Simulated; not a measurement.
# The cost of calculations on CH3Cl2Si

CH3Cl2Si (SMILES Cl[CH+][SiH2]Cl) has 7 atoms, and is taken here with a charge of +1 and with spin multiplicity 1. A run at the CCSD(T)/def2-TZVP level (160 basis functions) needed 27 s, on 2 threads of an Intel Xeon Platinum 8488C (Sapphire Rapids). Every run below took under a minute.

Neighbour distances include: Si–Cl 1.96 Å, C–Cl 1.60 Å, Si–C 1.96 Å, Si–H 1.45 to 1.47 Å. Single points, run with an electronic-structure code. Hardware for each run: 2 threads of an Intel Xeon Platinum 8488C (Sapphire Rapids).

| Method | Basis | Energy (hartree) | HOMO–LUMO gap (eV) | Wall time | Notes |
| --- | --- | --- | --- | --- | --- |
| r²SCAN-D4 | def2-SVP (83 functions) | −1248.95707 | 2.19 | 1.0 s | no search from other starts |
| HF | STO-3G (35 functions) | −1233.64090 | – | 0.16 s |  |

No ratio is drawn from the two times, since the runs differ in settings.

Another geometry was used too. Neighbour distances include: Si–Cl 2.09 Å, C–Cl 1.64 Å, Si–C 1.90 Å, Si–H 1.47 to 1.48 Å. Single point, run with an electronic-structure code. Settings: def2-TZVP (160 functions). CCSD(T) (16 frozen orbitals) took 27 s on 2 threads of an Intel Xeon Platinum 8488C (Sapphire Rapids). Result: energy −1248.01150 hartree, correlation energy −0.70878 hartree.

The CCSD(T)/def2-TZVP run was launched with `dft run input.yaml --threads 2 --pin off --max-ram 4350MiB --events-out events.jsonl --progress --plain --runs-dir runs`.

Times are wall-clock times, each measured once on a shared host, where other jobs can slow it. The program was a development build of December 2026, and later builds may differ in speed. Unless noted, its times include a search for a lower state from other starts. Results belong to these settings; their convergence is not shown here.
